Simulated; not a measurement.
How long does HSE06 take for In7Ga9P16?

The system is a periodic cell of composition In7Ga9P16. A run at the HSE06+SOC level (64 atoms, 1×1×1 k mesh) took 6.7 min, on one NVIDIA H100 GPU and 4 threads of an AMD EPYC 7R13 (Zen 3). Every run below took under ten minutes.

Cell: 64 atoms, space group P1, edges of 11.260 Å, angles of 90°, 22.31 Å³ per atom. Single point with forces, populations and analysis of states, computed with an electronic-structure code. Settings: plane waves to 420 eV with fully relativistic PAW; a 1×1×1 k mesh; noncollinear spin. HSE06+SOC took 6.7 min on one NVIDIA H100 GPU and 4 threads of an AMD EPYC 7R13 (Zen 3). Result: gap 1.90 eV, largest force 0.130 eV/Å.

Starting cell: 64 atoms, space group P1, edges of 11.264 Å, angles of 90°, 22.33 Å³ per atom. Relaxation of the atoms and part of the cell, computed with an electronic-structure code. Further output: populations and fields on a grid. Settings: plane waves to 420 eV with PAW; a 1×1×1 shifted k mesh; no spin polarisation; symmetry off. PBEsol took 15 s on one NVIDIA H100 GPU and 4 threads of an AMD EPYC 7R13 (Zen 3). Result: relaxed volume 22.31 Å³/atom, gap 1.57 eV.

The HSE06+SOC run was launched with:
    dft run in.yaml --threads 4 --pin off --max-ram 42750MiB --runs-dir r --events-out ev --progress --plain --backend cuda --devices 0, --max-vram 37GiB

Times are wall-clock times, each measured once on a host shared with other jobs, which makes it rough. Other jobs may have used the GPU too. The times of the program are those of a development build of December 2026. With spin, its times can include a search for a lower state. Gaps are read on the k mesh, which can miss the band edges. The results hold for the settings shown, and need not be converged.
